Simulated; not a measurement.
# Mg2CdO3 at 2 levels of theory: results, times and hardware

The system is a crystal of composition Mg2CdO3. A run at the r²SCAN level (6 atoms, 12×12×12 k mesh) needed 24 s, on 2 threads of an Arm Neoverse V2. Every run below took under a minute.

Cell: 6 atoms, space group I4/mmm, edges of 6.965 Å, angles of 153.9°, 153.9° and 37.2°, 10.85 Å³ per atom. Single points with forces, stress and bands on a path, run with an electronic-structure code. Settings: a 12×12×12 k mesh; no spin polarisation. Each one ran with 2 threads of an Arm Neoverse V2.

| Method | Basis | Gap (eV) | Pressure (GPa) | Largest force (eV/Å) | Wall time |
| --- | --- | --- | --- | --- | --- |
| PBE | PAW, 420 eV | 1.23 | 5.1 | 0.069 | 9.3 s |
| r²SCAN | PAW, 500 eV | 1.86 | 0.0 | 0.001 | 24 s |

No ratio is drawn from the two times, since the runs differ in settings.

The r²SCAN run was launched with `dft run input.yaml --threads 2 --pin off --max-ram 3686MiB --backend cpu --events-out ev --progress --plain --runs-dir out`.

Each time is the wall time of a single run on a host shared with other jobs, which makes it rough. The program was a development build of December 2026, and later builds may differ in speed. Gaps are read on the k mesh, which can miss the band edges. The results hold for the settings shown, and need not be converged.
